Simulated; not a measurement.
# How long does HSE06 take for In9Al7N16?

The system is a periodic cell of composition In9Al7N16. A run at the HSE06 level (96 atoms, 1×1×1 k mesh) needed 40 s, on one NVIDIA GB300 GPU and 8 threads of an Arm Neoverse V2.

Cell: 96 atoms, space group P1, edges of 9.974, 11.588 and 10.863 Å, angles of 90°, 13.08 Å³ per atom. Single point with forces, populations and analysis of states, run with an electronic-structure code. Settings: plane waves to 420 eV with PAW; a 1×1×1 k mesh; no spin polarisation. HSE06 took 40 s on one NVIDIA GB300 GPU and 8 threads of an Arm Neoverse V2. Result: gap 2.22 eV, largest force 0.214 eV/Å.

Starting cell: 96 atoms, space group P1, edges of 10.052, 11.607 and 10.785 Å, angles of 90°, 13.11 Å³ per atom. Relaxation of the atoms and part of the cell, run with an electronic-structure code. Further output: populations. Settings: plane waves to 420 eV with PAW; a 1×1×1 shifted k mesh; no spin polarisation. PBEsol took 11 s on one NVIDIA GB300 GPU and 8 threads of an Arm Neoverse V2. Result: relaxed volume 13.08 Å³/atom, gap 3.04 eV.

Times are wall-clock times, each measured once on a shared host, where other jobs can slow it. Other jobs may have used the GPU too. The program was a development build of December 2026, and later builds may differ in speed. Gaps are read on the k mesh, which can miss the band edges. Results belong to these settings; their convergence is not shown here.
